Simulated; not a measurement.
Timings for C5H12S: PBE, CCSD(T) and more

C5H12S has 18 atoms, and is taken here with a charge of +1 and with spin multiplicity 2. A run at the CCSD(T)/def2-TZVPP level (365 basis functions) took 1.8 min, on one NVIDIA H100 GPU and 2 threads of an AMD EPYC 7R13 (Zen 3). Every run below took under five minutes.

Neighbour distances: C–S 1.81 Å, C–C 1.52 Å, S–H 1.34 Å, C–H 1.09 to 1.10 Å. Single points, run with an electronic-structure code. Settings: unrestricted. Each run used one NVIDIA H100 GPU and 2 threads of an AMD EPYC 7R13 (Zen 3).

Method     Basis                       Energy (hartree)  Correlation energy (hartree)  Wall time  Notes
PBE-D4     def2-TZVPP (365 functions)  −595.26884        –                             8.5 s
r²SCAN-D4  def2-TZVPP (365 functions)  −595.56107        –                             12 s
B3LYP-D4   def2-TZVPP (365 functions)  −595.75709        –                             7.5 s
PBE0-D4    def2-TZVPP (365 functions)  −595.33475        –                             8.0 s
ωB97M-V    def2-TZVPP (365 functions)  −595.56064        –                             9.5 s
B2PLYP     def2-TZVPP (365 functions)  −595.38391        –                             11 s       10 frozen orbitals
MP2        def2-QZVPP (715 functions)  −594.75900        −1.08659                      11 s       10 frozen orbitals
CCSD(T)    def2-TZVPP (365 functions)  −594.79405        −1.14225                      1.8 min    10 frozen orbitals

No ratio to PBE-D4/def2-TZVPP is drawn for the higher levels, because of different settings or searches for a lower state.

The CCSD(T)/def2-TZVPP run was launched with:
    dft run in.yaml --threads 2 --pin off --events-out ev --progress --plain --max-ram 32768MiB --backend cuda --devices 0, --max-vram 18GiB

Times are wall-clock times, each measured once on a host shared with other jobs, which makes it rough. Other jobs may have used the GPU too. The program was a development build of December 2026, and later builds may differ in speed. Unless noted, its times include a search for a lower state from other starts. The results hold for the settings shown, and need not be converged.
